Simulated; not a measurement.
# C8H14MnO6: results and run times by method

C8H14MnO6 has 29 atoms, and is taken here with a charge of +1 and with spin multiplicity 5, which need not be its ground state. A run at the B2PLYP/def2-TZVP level (563 basis functions) finished in 11 s, on one NVIDIA H100 GPU and 2 threads of an AMD EPYC 7R13 (Zen 3), building on an earlier run. Every run below took under a minute.

Neighbour distances include: Mn–O 2.10 to 2.25 Å, C–O 1.26 to 1.43 Å, C–C 1.41 Å, O–H 0.97 Å. Single points, computed with an electronic-structure code. Settings: def2-TZVP (563 functions); unrestricted; no search from other starts; density fitting. Each run used one NVIDIA H100 GPU and 2 threads of an AMD EPYC 7R13 (Zen 3).
- BLYP-D4 (started from an earlier run): 6.0 s; energy −1915.71850 hartree
- PBE-D4 (started from an earlier run): 7.5 s; energy −1914.71969 hartree
- r²SCAN-D4 (started from an earlier run): 9.0 s; energy −1915.39793 hartree
- HSE06-D4 (started from an earlier run): 8.5 s; energy −1914.68443 hartree
- PBE0-D4: 9.0 s; energy −1914.72944 hartree
- B2PLYP (19 frozen orbitals; started from an earlier run): 11 s; energy −1915.00060 hartree

No ratio to PBE-D4 is drawn for the higher levels, because of different settings or a start from an earlier run. ⟨S²⟩ of the unrestricted determinant reaches 6.36, against 6.00 for a pure spin state.

The B2PLYP run was launched with `dft run in.yaml --threads 2 --pin off --events-out ev --progress --plain --max-ram 31744MiB --backend cuda --devices 0, --max-vram 18GiB`.

Times are wall-clock times, each measured once on a host shared with other jobs, which makes it rough. Other jobs may have used the GPU too. The times of the program are those of a development build of December 2026. The results hold for the settings shown, and need not be converged.
